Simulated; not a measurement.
# C3H7FGe at 8 levels of theory: results, times and hardware

C3H7FGe (SMILES C=[C](C)[GeH2][F]) has 12 atoms, and is taken here as neutral and with spin multiplicity 1. A run at the CCSD(T)/def2-TZVPP level (270 basis functions) needed 5.8 min, on 4 threads of an Arm Neoverse V1. Every run below took under ten minutes.

Neighbour distances include: Ge–F 1.75 Å, Ge–C 1.94 Å, C–C 1.33 to 1.50 Å, Ge–H 1.54 Å. Single points, computed with an electronic-structure code. Hardware for each run: 4 threads of an Arm Neoverse V1.

| Method | Basis | Energy (hartree) | Correlation energy (hartree) | HOMO–LUMO gap (eV) | Dipole (D) | Wall time | Notes |
| --- | --- | --- | --- | --- | --- | --- | --- |
| PBE-D4 | def2-TZVPP (270 functions) | −2294.90688 | – | 5.38 | 2.49 | 3.0 s | also forces |
| r²SCAN-D4 | def2-TZVPP (270 functions) | −2295.35615 | – | 5.80 | 2.57 | 6.0 s | also forces |
| PBE0-D4 | def2-TZVPP (270 functions) | −2294.97904 | – | 7.50 | – | 3.7 s |  |
| ωB97M-V | def2-TZVPP (270 functions) | −2295.27013 | – | 11.82 | 2.55 | 14 s | also forces |
| ωB97X-V | def2-TZVPP (270 functions) | −2295.22180 | – | 12.06 | – | 9.5 s |  |
| B2PLYP | def2-TZVPP (270 functions) | −2294.94625 | – | – | – | 7.0 s | 13 frozen orbitals |
| MP2 | def2-QZVPP (527 functions) | −2293.97051 | −1.32735 | – | – | 32 s | 13 frozen orbitals |
| CCSD(T) | def2-TZVPP (270 functions) | −2293.67295 | −1.08198 | – | – | 5.8 min | 13 frozen orbitals |

On like hardware and at like settings, r²SCAN-D4/def2-TZVPP took about 2.0 times as long as PBE-D4/def2-TZVPP, and ωB97M-V/def2-TZVPP about 4.7 times. No ratio to PBE-D4/def2-TZVPP is drawn for the other higher levels, since the runs differ in settings.

The CCSD(T)/def2-TZVPP run was launched with `dft run in.yaml --threads 4 --pin off --events-out ev --progress --plain --max-ram 10444MiB`.

Each time is the wall time of a single run on a shared host, where other jobs can slow it. The times of the program are those of a development build of December 2026. Unless noted, its times include a search for a lower state from other starts. The results hold for the settings shown, and need not be converged.
